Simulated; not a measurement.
Timings for CH3GaS: BLYP, CCSD(T) and more

CH3GaS (SMILES [CH2]1[S][GaH]1) has 6 atoms, and is taken here as neutral and with spin multiplicity 1. A run at the CCSD(T)/def2-TZVPP level (163 basis functions) needed 28 s, on 2 threads of an Arm Neoverse V2. Every run below took under a minute.

Neighbour distances include: Ga–S 2.16 Å, Ga–C 1.93 Å, C–S 1.89 Å, Ga–H 1.53 Å. Single points, computed with an electronic-structure code. Hardware for each run: 2 threads of an Arm Neoverse V2.

Method      Basis                       Energy (hartree)  Correlation energy (hartree)  HOMO–LUMO gap (eV)  Dipole (D)  Wall time  Notes
BLYP-D4     def2-TZVPP (163 functions)  −2363.02027       –                             3.39                –           1.5 s
revPBE-D4   def2-TZVPP (163 functions)  −2362.75652       –                             3.52                –           1.5 s
B97M-V      def2-TZVPP (163 functions)  −2362.49707       –                             3.76                –           7.5 s
r²SCAN-D4   def2-TZVPP (163 functions)  −2362.90390       –                             3.94                2.47        4.1 s      also forces
HSE06-D4    def2-TZVPP (163 functions)  −2362.51708       –                             4.52                –           2.4 s
PBE0-D4     def2-TZVPP (163 functions)  −2362.52753       –                             5.28                –           2.1 s
r²SCAN0-D4  def2-TZVPP (163 functions)  −2362.86769       –                             5.57                –           3.8 s
B2PLYP      def2-TZVPP (163 functions)  −2362.43335       –                             –                   –           3.8 s      15 frozen orbitals
MP2         def2-QZVPP (306 functions)  −2361.29196       −0.84547                      –                   –           12 s       15 frozen orbitals
RPA@PBE     def2-TZVPP (163 functions)  −2361.26552       −0.92549                      –                   –           3.3 s      15 frozen orbitals
CCSD(T)     def2-TZVPP (163 functions)  −2361.01401       −0.62041                      –                   –           28 s       15 frozen orbitals

On like hardware and at like settings, B2PLYP/def2-TZVPP took about 2.5 times as long as BLYP-D4/def2-TZVPP, RPA@PBE/def2-TZVPP about 2.2 times and CCSD(T)/def2-TZVPP about 18 times. No ratio to BLYP-D4/def2-TZVPP is drawn for r²SCAN-D4/def2-TZVPP or MP2/def2-QZVPP, since the runs differ in settings.

The CCSD(T)/def2-TZVPP run was launched with:
    dft run in.yaml --threads 2 --pin off --events-out ev --progress --plain --max-ram 4352MiB

Each time is the wall time of a single run on a shared host, where other jobs can slow it. The program was a development build of December 2026, and later builds may differ in speed. Unless noted, its times include a search for a lower state from other starts. The results hold for the settings shown, and need not be converged.
